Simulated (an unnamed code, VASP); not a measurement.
# The cost of calculations on CaF2

The system is a slab of composition CaF2. A run at the HSE06 level (3 atoms, 6×6×1 k mesh) finished in 57 s in the unnamed code, on one NVIDIA H100 GPU and 2 threads of an AMD EPYC 7R13 (Zen 3).

Cell: 3 atoms, edges of 3.580, 3.580 and 28.892 Å, angles of 90°, 90° and 120°. Single points with forces, stress and bands on a path, run with the unnamed code. Settings: no spin polarisation.

| Method | Basis | k mesh | Gap (eV) | Largest force (eV/Å) | Wall time | Hardware | Notes |
| --- | --- | --- | --- | --- | --- | --- | --- |
| PBE | PAW, 420 eV | 12×12×1 | 7.15 | 0.177 | 4.2 s | 2 threads, AMD EPYC 7R13 (Zen 3) |  |
| r²SCAN | PAW, 500 eV | 12×12×1 | 8.08 | 0.000 | 8.7 s | 2 threads, AMD EPYC 7R13 (Zen 3) | also fields on a grid |
| HF | PAW, 420 eV | 6×6×1 | 16.24 | 0.135 | 83 s | 1 × NVIDIA H100 + 2 threads, AMD EPYC 7R13 (Zen 3) |  |
| HSE06 | PAW, 420 eV | 6×6×1 | 9.09 | 0.034 | 57 s | 1 × NVIDIA H100 + 2 threads, AMD EPYC 7R13 (Zen 3) |  |
| PBE0 | PAW, 420 eV | 6×6×1 | 9.83 | 0.025 | 59 s | 1 × NVIDIA H100 + 2 threads, AMD EPYC 7R13 (Zen 3) |  |

No ratio to PBE is drawn for r²SCAN, HSE06 or PBE0, since the runs differ in hardware or settings.

Another structure of this composition, at the start: 3 atoms, edges of 3.609, 3.609 and 28.892 Å, angles of 90°, 90° and 120°. Relaxations of the atoms and part of the cell, computed with the unnamed code. Settings: a 12×12×1 k mesh; no spin polarisation. Each run used one NVIDIA H100 GPU and 2 threads of an AMD EPYC 7R13 (Zen 3).

| Method | Basis | Gap (eV) | Wall time |
| --- | --- | --- | --- |
| LDA | PAW, 420 eV | 7.33 | 36 s |
| r²SCAN | PAW, 500 eV | 8.08 | 35 s |

No cost ratio is given, since the runs differ in settings.

Cell: 3 atoms, edges of 3.580, 3.580 and 28.892 Å, angles of 90°, 90° and 120°. Single points with forces and stress, computed with VASP 6.6.1. Settings: no spin polarisation.

| Method | Basis | k mesh | Gap (eV) | Largest force (eV/Å) | Notes |
| --- | --- | --- | --- | --- | --- |
| PBE | PAW (Ca_sv, F), 520 eV | 12×12×1 | 7.14 | 0.217 |  |
| r²SCAN | PAW (Ca_sv, F), 580 eV | 12×12×1 | 8.08 | 0.067 | also fields on a grid |
| HF | PAW (Ca_sv, F), 520 eV | 6×6×1 | 16.07 | 0.207 | also fields on a grid |
| HSE06 | PAW (Ca_sv, F), 520 eV | 6×6×1 | 9.08 | 0.081 |  |

The starting cell is the same as just above. Relaxation of the atoms and part of the cell, run with the unnamed code. Settings: plane waves to 420 eV with PAW; a 6×6×1 k mesh; no spin polarisation. HSE06 took 1.8 min on one NVIDIA H100 GPU and 2 threads of an AMD EPYC 7R13 (Zen 3). Result: gap 9.05 eV.

Each step of the HSE06 (VASP) run was launched with `mpirun -np 1 vasp_std > vasp.out`.

Times are wall-clock times, each measured once on a shared host, where other jobs can slow it. Other jobs may have used the GPU too. The unnamed code was a development build of December 2026, and later builds may differ in speed. Gaps lie between the cell's highest filled and lowest empty level on the k mesh. Results belong to these settings; their convergence is not shown here.
